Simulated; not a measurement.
Timings for CH7BSiZn: HF and r²SCAN

CH7BSiZn has 11 atoms, and is taken here as neutral and with spin multiplicity 1. A run at the r²SCAN-D4/def2-SVP level (112 basis functions) finished in 6.9 s, on 2 threads of an AMD EPYC (Zen 3). Every run below took under a minute.

Neighbour distances include: Zn–Si 2.47 Å, Si–C 1.93 Å, B–Si 1.98 Å, Si–H 1.51 Å. Single points, run with an electronic-structure code. Hardware for each run: 2 threads of an AMD EPYC (Zen 3).

Method     Basis                     Energy (hartree)  Wall time  Notes
r²SCAN-D4  def2-SVP (112 functions)  −2135.51065       6.9 s      no search from other starts
HF         STO-3G (44 functions)     −2108.66802       11 s

No cost ratio is given, since the runs differ in settings.

The r²SCAN-D4/def2-SVP run was launched with:
    dft run input.yaml --threads 2 --pin off --max-ram 4350MiB --events-out events.jsonl --progress --plain --runs-dir runs

Each time is the wall time of a single run on a shared host, where other jobs can slow it. The times of the program are those of a development build of December 2026. Unless noted, its times include a search for a lower state from other starts. Results belong to these settings; their convergence is not shown here.
